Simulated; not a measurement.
# K2Bi: results and run times by method

K2Bi has 3 atoms, and is taken here with a charge of −1 and with spin multiplicity 5, which need not be its ground state. A run at the CCSD(T)/def2-TZVPPD level (128 basis functions) took 16 s, on 4 threads of an Arm Neoverse V1, building on an earlier run.

Neighbour distances: K–Bi 3.79 Å, K–K 4.42 Å. Single points, computed with an electronic-structure code. Settings: unrestricted; core potential; started from an earlier run. Each one ran with 4 threads of an Arm Neoverse V1.

| Method | Basis | Energy (hartree) | Correlation energy (hartree) | Wall time | Notes |
| --- | --- | --- | --- | --- | --- |
| PBE-D4 | def2-TZVPD (128 functions) | −1414.10496 | – | 2.8 s | no search from other starts |
| revPBE-D4 | def2-TZVPD (128 functions) | −1414.38945 | – | 3.0 s | no search from other starts |
| B97M-V | def2-TZVPD (128 functions) | −1414.18922 | – | 25 s | no search from other starts |
| r²SCAN-D4 | def2-TZVPD (128 functions) | −1414.54060 | – | 16 s | no search from other starts |
| CAM-B3LYP-D4 | def2-TZVPD (128 functions) | −1414.52766 | – | 7.0 s | no search from other starts |
| PBE0-D4 | def2-TZVPD (128 functions) | −1414.17832 | – | 36 s |  |
| ωB97X-V | def2-TZVPD (128 functions) | −1414.30513 | – | 23 s | no search from other starts |
| B2PLYP | def2-TZVPD (128 functions) | −1413.98256 | – | 6.5 s | 14 frozen orbitals; no search from other starts |
| MP2 | def2-TZVPD (128 functions) | −1412.65678 | −0.71935 | 2.2 s | 14 frozen orbitals; no search from other starts |
| RPA@PBE | def2-TZVPD (128 functions) | −1412.93339 | −1.02371 | 4.4 s | 14 frozen orbitals; no search from other starts |
| CCSD(T) | def2-TZVPPD (128 functions) | −1412.66934 | −0.73192 | 16 s | 14 frozen orbitals; no search from other starts |

No ratio to PBE-D4/def2-TZVPD is drawn for the higher levels, because of different settings or a start from an earlier run. The highest filled level lies above zero in at least one run, where the extra charge is then held only by the finite basis.

The CCSD(T)/def2-TZVPPD run was launched with `dft run in.yaml --threads 4 --pin off --events-out ev --progress --plain --max-ram 3916MiB`.

Each time is the wall time of a single run on a shared host, where other jobs can slow it. The times of the program are those of a development build of December 2026. Unless noted, its times include a search for a lower state from other starts. Results belong to these settings; their convergence is not shown here.
